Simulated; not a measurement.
# CH4OSeSi at 11 levels of theory: results, times and hardware

CH4OSeSi (SMILES [SeH][SiH]1CO1) has 8 atoms, and is taken here as neutral and with spin multiplicity 1. A run at the CCSD(T)/def2-TZVPP level (208 basis functions) needed 71 s, on 4 threads of an Arm Neoverse V2.

Neighbour distances include: Si–Se 2.25 Å, Si–O 1.65 Å, Si–C 1.80 Å, C–O 1.49 Å. Single points, computed with an electronic-structure code. Hardware for each run: 4 threads of an Arm Neoverse V2.

| Method | Basis | Energy (hartree) | Correlation energy (hartree) | HOMO–LUMO gap (eV) | Dipole (D) | Wall time | Notes |
| --- | --- | --- | --- | --- | --- | --- | --- |
| LDA | def2-TZVPP (208 functions) | −2801.36132 | – | 4.76 | – | 0.85 s |  |
| BLYP-D4 | def2-TZVPP (208 functions) | −2806.86649 | – | 4.72 | – | 1.4 s |  |
| B97M-V | def2-TZVPP (208 functions) | −2806.31742 | – | 5.30 | – | 7.0 s |  |
| r²SCAN-D4 | def2-TZVPP (208 functions) | −2806.75639 | – | 5.30 | 1.46 | 3.6 s | also forces |
| CAM-B3LYP-D4 | def2-TZVPP (208 functions) | −2806.93716 | – | 9.19 | – | 2.6 s |  |
| HSE06-D4 | def2-TZVPP (208 functions) | −2806.31283 | – | 6.08 | – | 2.3 s |  |
| PBE0-D4 | def2-TZVPP (208 functions) | −2806.32224 | – | 6.85 | – | 2.1 s |  |
| PBE-QIDH | def2-TZVPP (208 functions) | −2805.89705 | – | – | – | 3.7 s | 16 frozen orbitals |
| MP2 | def2-QZVPP (393 functions) | −2805.09970 | −1.13732 | – | – | 13 s | 16 frozen orbitals |
| RPA@PBE | def2-TZVPP (208 functions) | −2805.10525 | −1.26430 | – | – | 3.2 s | 16 frozen orbitals |
| CCSD(T) | def2-TZVPP (208 functions) | −2804.75415 | −0.85396 | – | – | 71 s | 16 frozen orbitals |

At the same numerical settings on the same kind of machine, PBE-QIDH/def2-TZVPP took about 2.7 times as long as BLYP-D4/def2-TZVPP, RPA@PBE/def2-TZVPP about 2.3 times and CCSD(T)/def2-TZVPP about 51 times. No ratio to BLYP-D4/def2-TZVPP is drawn for r²SCAN-D4/def2-TZVPP or MP2/def2-QZVPP, since the runs differ in settings.

The CCSD(T)/def2-TZVPP run was launched with `dft run in.yaml --threads 4 --pin off --events-out ev --progress --plain --max-ram 10444MiB`.

Each time is the wall time of a single run on a shared host, where other jobs can slow it. The times of the program are those of a development build of December 2026. Unless noted, its times include a search for a lower state from other starts. Results belong to these settings; their convergence is not shown here.
